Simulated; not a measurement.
# The cost of calculations on Mo7

Mo7 has 7 atoms, and is taken here with a charge of −1 and with spin multiplicity 2. A run at the RPA@PBE/def2-TZVPD level (280 basis functions) needed 97 s, on 4 threads of an Arm Neoverse V1, building on an earlier run.

Neighbour distances: Mo–Mo 2.35 to 3.84 Å. Single points, run with an electronic-structure code. Settings: def2-TZVPD (280 functions); unrestricted; no search from other starts; core potential; started from an earlier run. Each run used 4 threads of an Arm Neoverse V1.
- PBE-D4: 96 s; energy −477.82473 hartree
- HSE06-D4: 2.0 min; energy −477.36098 hartree
- PBE0-D4 (also forces): 2.4 min; energy −477.35528 hartree
- MP2 (no frozen orbitals): 2.9 min; energy −475.26683 hartree, correlation energy −2.82520 hartree
- RPA@PBE (no frozen orbitals): 97 s; energy −476.54558 hartree, correlation energy −4.71033 hartree

No ratio to PBE-D4 is drawn for the higher levels, because of different settings or a start from an earlier run. The highest filled level lies above zero in at least one run, where the extra charge is then held only by the finite basis. ⟨S²⟩ of the unrestricted determinant reaches 14.02, against 0.75 for a pure spin state.

The RPA@PBE run was launched with `dft run in.yaml --threads 4 --pin off --events-out ev --progress --plain --max-ram 4787MiB`.

Each time is the wall time of a single run on a shared host, where other jobs can slow it. The times of the program are those of a development build of December 2026. The results hold for the settings shown, and need not be converged.
